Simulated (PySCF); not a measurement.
# C3H6LiO2: results and run times by method

C3H6LiO2 has 12 atoms, and is taken here with a charge of +1 and with spin multiplicity 1. A run at the PBE0-D3(BJ)/def2-TZVP level (205 basis functions) needed 9.2 s in PySCF, on 1 thread of an Arm Neoverse V2. Every run below took under a minute.

Neighbour distances include: C–O 1.41 to 1.44 Å, C–C 1.55 Å, Li–O 2.02 to 2.03 Å, Li–C 2.27 Å. Single points, computed with PySCF 2.14.0 (with in-house routines). Settings: def2-TZVP (205 functions); density fitting. Each run used 1 thread of an Arm Neoverse V2.
- BHandHLYP: 8.9 s; energy −275.64275 hartree, HOMO–LUMO gap 10.23 eV
- PBE0-D3(BJ): 9.2 s; energy −275.48075 hartree, HOMO–LUMO gap 8.36 eV
- ωB97X-D3(BJ): 11 s; energy −275.89356 hartree, HOMO–LUMO gap 12.22 eV

Each time is the wall time of a single run on a shared host, where other jobs can slow it. Results belong to these settings; their convergence is not shown here.
